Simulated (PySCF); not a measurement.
# What mPW1PW91 and PBE0 cost for C7H12

C7H12 (SMILES CC1CCC2CC12) has 19 atoms, and is taken here as neutral and with spin multiplicity 1. A run at the PBE0/def2-SVP level (158 basis functions) took 8.7 s in PySCF, on 1 thread of an Arm Neoverse V2.

Neighbour distances: C–C 1.50 to 1.54 Å, C–H 1.08 to 1.10 Å. NMR calculation, computed with PySCF 2.14.0 (with in-house routines). Settings: pcSseg-1 (179 functions); density fitting; continuum solvent, cyclohexane. mPW1PW91 took 20 s on 1 thread of an Arm Neoverse V2. Result: mean C shielding 161.2 ppm, mean H shielding 30.58 ppm, HOMO–LUMO gap 9.13 eV.

The geometry is the same as above. Single point, run with PySCF 2.14.0 (with in-house routines). Settings: def2-SVP (158 functions); density fitting; continuum solvent, cyclohexane. PBE0 took 8.7 s on 1 thread of an Arm Neoverse V2. Result: energy −273.42388 hartree, HOMO–LUMO gap 9.41 eV, dipole 0.24 D.

Times are wall-clock times, each measured once on a shared host, where other jobs can slow it. Results belong to these settings; their convergence is not shown here.
